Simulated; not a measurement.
# The cost of calculations on SnGeH2O

SnGeH2O has 5 atoms, and is taken here with a charge of +1 and with spin multiplicity 2. A run at the r²SCAN-D4/def2-SVP level (82 basis functions) finished in 4.2 s, on 1 thread of an Intel Xeon at 2.7 GHz.

Neighbour distances: Ge–O 1.57 Å. No bond of normal length joins GeO, Sn, H and H, which come within 2.36 Å. Single points, run with an electronic-structure code. Settings: unrestricted. Hardware for each run: 1 thread of an Intel Xeon at 2.7 GHz.

| Method | Basis | Energy (hartree) | Wall time | Notes |
| --- | --- | --- | --- | --- |
| r²SCAN-D4 | def2-SVP (82 functions) | −2366.99069 | 4.2 s | no search from other starts; core potential |
| HF | STO-3G (52 functions) | −8089.63010 | 26 s |  |

No cost ratio is given, since the runs differ in settings. ⟨S²⟩ of the unrestricted determinant reaches 1.80, against 0.75 for a pure spin state.

The r²SCAN-D4/def2-SVP run was launched with `dft run input.yaml --threads 1 --pin off --max-ram 2610MiB --events-out events.jsonl --progress --plain --runs-dir runs`.

Each time is the wall time of a single run on a shared host, where other jobs can slow it. The times of the program are those of a development build of December 2026. Unless noted, its times include a search for a lower state from other starts. Results belong to these settings; their convergence is not shown here.
